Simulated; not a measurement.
# What PBE and CCSD(T) cost for Ga3Sb2

Ga3Sb2 has 5 atoms, and is taken here with a charge of +1 and with spin multiplicity 1. A run at the CCSD(T)/def2-SVP level (148 basis functions) finished in 63 s, on 4 threads of an Arm Neoverse V2, building on an earlier run.

Neighbour distances: Sb–Sb 3.23 Å, Ga–Sb 2.63 to 3.11 Å. Single points, computed with an electronic-structure code. Settings: no search from other starts; core potential; started from an earlier run. Each one ran with 4 threads of an Arm Neoverse V2.

| Method | Basis | Energy (hartree) | Correlation energy (hartree) | HOMO–LUMO gap (eV) | Wall time | Notes |
| --- | --- | --- | --- | --- | --- | --- |
| LDA | def2-TZVP (244 functions) | −6245.15992 | – | 0.44 | 2.1 s |  |
| PBE-D4 | def2-TZVP (244 functions) | −6254.08527 | – | 0.49 | 4.2 s | also forces |
| r²SCAN-D4 | def2-TZVP (244 functions) | −6255.08138 | – | 0.65 | 8.5 s |  |
| HF | def2-TZVP (244 functions) | −6248.10368 | – | 5.65 | 11 s |  |
| CAM-B3LYP-D4 | def2-TZVP (244 functions) | −6255.23956 | – | 3.66 | 12 s |  |
| PBE0-D4 | def2-TZVP (244 functions) | −6254.19789 | – | 1.83 | 11 s |  |
| MP2 | def2-TZVP (244 functions) | −6249.43935 | −1.33559 | – | 14 s | 35 frozen orbitals |
| CCSD(T) | def2-SVP (148 functions) | −6248.20248 | −0.86246 | – | 63 s | 35 frozen orbitals |

No ratio to PBE-D4/def2-TZVP is drawn for the higher levels, since the runs differ in settings.

The CCSD(T)/def2-SVP run was launched with `dft run in.yaml --threads 4 --pin off --events-out ev --progress --plain --max-ram 4787MiB`.

Times are wall-clock times, each measured once on a shared host, where other jobs can slow it. The times of the program are those of a development build of December 2026. Results belong to these settings; their convergence is not shown here.
